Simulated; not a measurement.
# CH4FInSi at 2 levels of theory: results, times and hardware

CH4FInSi has 8 atoms, and is taken here as neutral and with spin multiplicity 1. A run at the r²SCAN-D4/def2-SVP level (92 basis functions) needed 3.3 s, on 1 thread of an Intel Xeon Platinum 8259CL (Cascade Lake).

Neighbour distances: In–Si 2.82 Å, Si–F 1.64 Å, Si–C 1.92 Å, C–H 1.09 Å. No bond of normal length joins CH3FInSi and H, which come within 2.20 Å. Single points, computed with an electronic-structure code. Each run used 1 thread of an Intel Xeon Platinum 8259CL (Cascade Lake).

| Method | Basis | Energy (hartree) | HOMO–LUMO gap (eV) | Wall time | Notes |
| --- | --- | --- | --- | --- | --- |
| r²SCAN-D4 | def2-SVP (92 functions) | −619.76441 | 3.07 | 3.3 s | no search from other starts; core potential |
| HF | STO-3G (50 functions) | −6106.13338 | – | 1.1 s |  |

No ratio is drawn from the two times, since the runs differ in settings.

The r²SCAN-D4/def2-SVP run was launched with `dft run input.yaml --threads 1 --pin off --max-ram 2610MiB --events-out events.jsonl --progress --plain --runs-dir runs`.

Each time is the wall time of a single run on a shared host, where other jobs can slow it. The program was a development build of December 2026, and later builds may differ in speed. Unless noted, its times include a search for a lower state from other starts. The results hold for the settings shown, and need not be converged.
